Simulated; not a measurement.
# How long does r²SCAN take for Mg7Se?

The system is a crystal of composition Mg7Se. A run at the r²SCAN level (8 atoms, 6×6×6 k mesh) finished in 9.1 s, on 1 thread of an Intel Xeon 6975P-C (Granite Rapids). Every run below took under ten seconds.

Cell: 8 atoms, space group Fm-3m, edges of 6.321 Å, angles of 60°, 22.32 Å³ per atom. Single points with forces and stress, run with an electronic-structure code. Settings: no spin polarisation. Each one ran with 1 thread of an Intel Xeon 6975P-C (Granite Rapids).
- PBE (plane waves to 420 eV with PAW; 4×4×4 mesh): 2.1 s; no gap, pressure 0.0 GPa
- r²SCAN (plane waves to 500 eV with PAW; 6×6×6 mesh): 9.1 s; no gap, pressure −0.7 GPa

No ratio is drawn from the two times, since the runs differ in settings.

The r²SCAN run was launched with `dft run input.yaml --threads 1 --pin off --max-ram 2560MiB --backend cpu --events-out ev --progress --plain --runs-dir out`.

Times are wall-clock times, each measured once on a host shared with other jobs, which makes it rough. The times of the program are those of a development build of December 2026. Results belong to these settings; their convergence is not shown here.
